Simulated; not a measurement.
# C2H5CuN2: results and run times by method

C2H5CuN2 has 10 atoms, and is taken here as neutral and with spin multiplicity 3, which need not be its ground state. A run at the PBE0-D4/def2-TZVP level (199 basis functions) finished in 17 s, on 4 threads of an AMD EPYC 7R43 (Zen 3).

Neighbour distances include: Cu–N 1.80 Å, Cu–C 1.78 Å, C–N 1.18 to 1.40 Å, N–H 1.02 Å. Single points, computed with an electronic-structure code. Settings: def2-TZVP (199 functions); unrestricted; no search from other starts. Each run used 4 threads of an AMD EPYC 7R43 (Zen 3).
- PBE-D4 (started from an earlier run): 9.0 s; energy −1828.73322 hartree
- r²SCAN-D4 (started from an earlier run): 18 s; energy −1829.08295 hartree
- PBE0-D4: 17 s; energy −1828.72366 hartree

No ratio to PBE-D4 is drawn for r²SCAN-D4 or PBE0-D4, because of different settings or a start from an earlier run.

The PBE0-D4 run was launched with `dft run in.yaml --threads 4 --pin off --events-out ev --progress --plain --max-ram 3916MiB`.

Times are wall-clock times, each measured once on a shared host, where other jobs can slow it. The program was a development build of December 2026, and later builds may differ in speed. Results belong to these settings; their convergence is not shown here.
